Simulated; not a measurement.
# What HF and r²SCAN cost for Si2H2S

Si2H2S (SMILES [SiH][SiH]=S) has 5 atoms, and is taken here as neutral and with spin multiplicity 3, which need not be its ground state. A run at the r²SCAN-D4/def2-SVP level (64 basis functions) took 2.1 s, on 1 thread of an Intel Xeon at 2.6 GHz (Ice Lake). Every run below took under ten seconds.

Neighbour distances: Si–S 2.01 Å, Si–Si 2.24 Å, Si–H 1.47 to 1.49 Å. Single points, computed with an electronic-structure code. Settings: unrestricted. Hardware for each run: 1 thread of an Intel Xeon at 2.6 GHz (Ice Lake).

| Method | Basis | Energy (hartree) | Wall time | Notes |
| --- | --- | --- | --- | --- |
| r²SCAN-D4 | def2-SVP (64 functions) | −977.92110 | 2.1 s | no search from other starts |
| HF | STO-3G (29 functions) | −965.43522 | 0.91 s |  |

No ratio is drawn from the two times, since the runs differ in settings. ⟨S²⟩ of the unrestricted determinant reaches 2.53, against 2.00 for a pure spin state.

The r²SCAN-D4/def2-SVP run was launched with `dft run input.yaml --threads 1 --pin off --max-ram 2610MiB --events-out events.jsonl --progress --plain --runs-dir runs`.

Times are wall-clock times, each measured once on a host shared with other jobs, which makes it rough. The program was a development build of December 2026, and later builds may differ in speed. Unless noted, its times include a search for a lower state from other starts. The results hold for the settings shown, and need not be converged.
